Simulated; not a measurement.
# How long does CCSD(T) take for Ta4Si3?

Ta4Si3 has 7 atoms, and is taken here as neutral and with spin multiplicity 1. A run at the CCSD(T)/def2-SVP level (182 basis functions) needed 4.1 min, on 4 threads of an Arm Neoverse V2, building on an earlier run.

Neighbour distances: Ta–Ta 2.48 to 3.53 Å, Ta–Si 2.46 to 2.82 Å, Si–Si 2.38 to 2.77 Å. Single points, computed with an electronic-structure code. Settings: no search from other starts; core potential; started from an earlier run. Each run used 4 threads of an Arm Neoverse V2.

| Method | Basis | Energy (hartree) | Correlation energy (hartree) | HOMO–LUMO gap (eV) | Dipole (D) | Wall time | Notes |
| --- | --- | --- | --- | --- | --- | --- | --- |
| PBE-D4 | def2-TZVP (271 functions) | −1096.26965 | – | 0.76 | – | 7.5 s |  |
| r²SCAN-D4 | def2-TZVP (271 functions) | −1096.54710 | – | 0.94 | 5.31 | 21 s | also forces |
| HSE06-D4 | def2-TZVP (271 functions) | −1096.08366 | – | 1.38 | – | 12 s |  |
| LC-ωPBE | def2-TZVP (271 functions) | −1096.07589 | – | 5.48 | – | 19 s |  |
| PBE0-D4 | def2-TZVP (271 functions) | −1096.10057 | – | 2.09 | – | 17 s |  |
| MP2 | def2-TZVP (271 functions) | −1094.18521 | −2.15625 | – | – | 20 s | 15 frozen orbitals |
| RPA@PBE | def2-TZVP (271 functions) | −1094.54445 | −2.64379 | – | – | 23 s | 15 frozen orbitals |
| CCSD(T) | def2-SVP (182 functions) | −1093.34612 | −1.68411 | – | – | 4.1 min | 15 frozen orbitals |

No ratio to PBE-D4/def2-TZVP is drawn for the higher levels, because of different settings or a start from an earlier run. The T1 diagnostic reaches 0.050, so coupled cluster is less dependable here than usual.

The CCSD(T)/def2-SVP run was launched with `dft run in.yaml --threads 4 --pin off --events-out ev --progress --plain --max-ram 4787MiB`.

Times are wall-clock times, each measured once on a shared host, where other jobs can slow it. The times of the program are those of a development build of December 2026. The results hold for the settings shown, and need not be converged.
